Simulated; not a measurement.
# What PBE and CCSD(T) cost for GaP2

GaP2 has 3 atoms, and is taken here with a charge of −1 and with spin multiplicity 5, which need not be its ground state. A run at the CCSD(T)/def2-TZVPPD level (150 basis functions) took 13 s, on 4 threads of an Intel Xeon at 2.6 GHz, building on an earlier run. Every run below took under a minute.

Neighbour distances: Ga–P 2.42 Å, P–P 2.12 Å. Single points, run with an electronic-structure code. Settings: unrestricted; no search from other starts. Hardware for each run: 4 threads of an Intel Xeon at 2.6 GHz.

| Method | Basis | Energy (hartree) | Correlation energy (hartree) | Wall time | Notes |
| --- | --- | --- | --- | --- | --- |
| PBE-D4 | def2-TZVPD (140 functions) | −2606.94557 | – | 1.4 s | started from an earlier run |
| revPBE-D4 | def2-TZVPD (140 functions) | −2607.28678 | – | 1.4 s | started from an earlier run |
| B97M-V | def2-TZVPD (140 functions) | −2606.98574 | – | 4.5 s | started from an earlier run |
| r²SCAN-D4 | def2-TZVPD (140 functions) | −2607.48203 | – | 3.2 s | started from an earlier run |
| HF | STO-3G (36 functions) | −2574.68168 | – | 0.55 s |  |
| LC-ωPBE | def2-TZVPD (140 functions) | −2607.05390 | – | 2.2 s | started from an earlier run |
| PBE0-D4 | def2-TZVPD (140 functions) | −2607.03551 | – | 2.1 s | started from an earlier run |
| ωB97M-V | def2-TZVPD (140 functions) | −2607.38723 | – | 5.5 s | started from an earlier run |
| MP2 | def2-TZVPD (140 functions) | −2605.17666 | −0.46243 | 1.9 s | 19 frozen orbitals; started from an earlier run |
| RPA@PBE | def2-TZVPD (140 functions) | −2605.42716 | −0.76698 | 2.0 s | 19 frozen orbitals; started from an earlier run |
| CCSD(T) | def2-TZVPPD (150 functions) | −2605.22929 | −0.51497 | 13 s | 19 frozen orbitals; started from an earlier run |

No ratio to PBE-D4/def2-TZVPD is drawn for the higher levels, because of different settings or a start from an earlier run. The highest filled level lies above zero in at least one run, where the extra charge is then held only by the finite basis.

The CCSD(T)/def2-TZVPPD run was launched with `dft run in.yaml --threads 4 --pin off --events-out ev --progress --plain --max-ram 3916MiB`.

Times are wall-clock times, each measured once on a shared host, where other jobs can slow it. The program was a development build of December 2026, and later builds may differ in speed. The results hold for the settings shown, and need not be converged.
